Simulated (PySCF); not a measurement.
How long does B3LYP take for C6H6F3O?

C6H6F3O (SMILES FC(F)(F)OC1=CCC[CH+]1) has 16 atoms, and is taken here with a charge of +1 and with spin multiplicity 1. An NMR calculation at the B3LYP/def2-SVPD level (260 basis functions) needed 53 s in PySCF, on 1 thread of an Arm Neoverse V1.

Neighbour distances: C–F 1.30 to 1.33 Å, C–O 1.35 to 1.36 Å, C–C 1.39 to 1.52 Å, C–H 1.08 to 1.10 Å. NMR calculations, computed with PySCF 2.14.0 (with in-house routines). Settings: density fitting. Hardware for each run: 1 thread of an Arm Neoverse V1.

Method  Basis                      Mean C shielding (ppm)  Mean H shielding (ppm)  HOMO–LUMO gap (eV)  Wall time  Notes
LDA     pcSseg-1 (200 functions)   32.3                    24.67                   2.55                39 s       also field gradients and a triplet excitation
B3LYP   def2-SVPD (260 functions)  53.8                    25.60                   4.21                53 s
PBE0    pcSseg-1 (200 functions)   41.5                    25.16                   4.57                40 s       also field gradients and a triplet excitation

No ratio to LDA/pcSseg-1 is drawn for B3LYP/def2-SVPD or PBE0/pcSseg-1, since the runs differ in settings.

Each time is the wall time of a single run on a shared host, where other jobs can slow it. The results hold for the settings shown, and need not be converged.
